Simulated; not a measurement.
# BSiH5ClF at 2 levels of theory: results, times and hardware

BSiH5ClF has 9 atoms, and is taken here as neutral and with spin multiplicity 1. A geometry optimisation at the PBE0-D4/6-31G* level (78 basis functions) finished in 51 s, on 1 thread of an Arm Neoverse V2. Every run below took under a minute.

Neighbour distances at the start include: B–Si 1.98 Å, B–F 1.33 Å, Cl–H 1.33 Å, Si–H 1.49 to 1.50 Å. No bond of normal length joins BSiH4F and HCl, which come within 1.91 Å. Geometry optimisation, run with an electronic-structure code. Settings: 6-31G* (78 functions). PBE0-D4 took 51 s on 1 thread of an Arm Neoverse V2. Result: energy −876.96108 hartree, dipole 1.18 D.

Neighbour distances at the start include: B–Si 1.98 Å, B–F 1.34 Å, Cl–H 1.34 Å, Si–H 1.50 to 1.52 Å. No bond of normal length joins BSiH4F and HCl, which come within 1.90 Å. Geometry optimisation, computed with an electronic-structure code. Settings: 6-31G* (78 functions). PBE took 47 s on 1 thread of an AMD EPYC 7R43 (Zen 3). Result: energy −876.87509 hartree, dipole 1.21 D.

The PBE0-D4 run was launched with `dft run input.yaml --threads 1 --pin off --max-ram 2048MiB --backend cpu --events-out ev --progress --plain --runs-dir out`.

Times are wall-clock times, each measured once on a shared host, where other jobs can slow it. The times of the program are those of a development build of December 2026. Unless noted, its times include a search for a lower state from other starts. The results hold for the settings shown, and need not be converged.
